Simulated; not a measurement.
# C2HFSe: results and run times by method

C2HFSe has 5 atoms, and is taken here as neutral and with spin multiplicity 1. A run at the r²SCAN-D4/def2-SVP level (79 basis functions) finished in 1.2 s, on 1 thread of an Intel Xeon 6975P-C (Granite Rapids). Every run below took under ten seconds.

Neighbour distances: C–F 1.28 Å, C–C 1.19 Å, C–H 1.05 Å. No bond of normal length joins C2HF and Se, which come within 3.06 Å. Single points, computed with an electronic-structure code. Each one ran with 1 thread of an Intel Xeon 6975P-C (Granite Rapids).

| Method | Basis | Energy (hartree) | Wall time | Notes |
| --- | --- | --- | --- | --- |
| r²SCAN-D4 | def2-SVP (79 functions) | −2577.43925 | 1.2 s | no search from other starts |
| HF | STO-3G (34 functions) | −2546.74388 | 0.40 s |  |

No ratio is drawn from the two times, since the runs differ in settings.

The r²SCAN-D4/def2-SVP run was launched with `dft run input.yaml --threads 1 --pin off --max-ram 2610MiB --events-out events.jsonl --progress --plain --runs-dir runs`.

Each time is the wall time of a single run on a shared host, where other jobs can slow it. The times of the program are those of a development build of December 2026. Unless noted, its times include a search for a lower state from other starts. The results hold for the settings shown, and need not be converged.
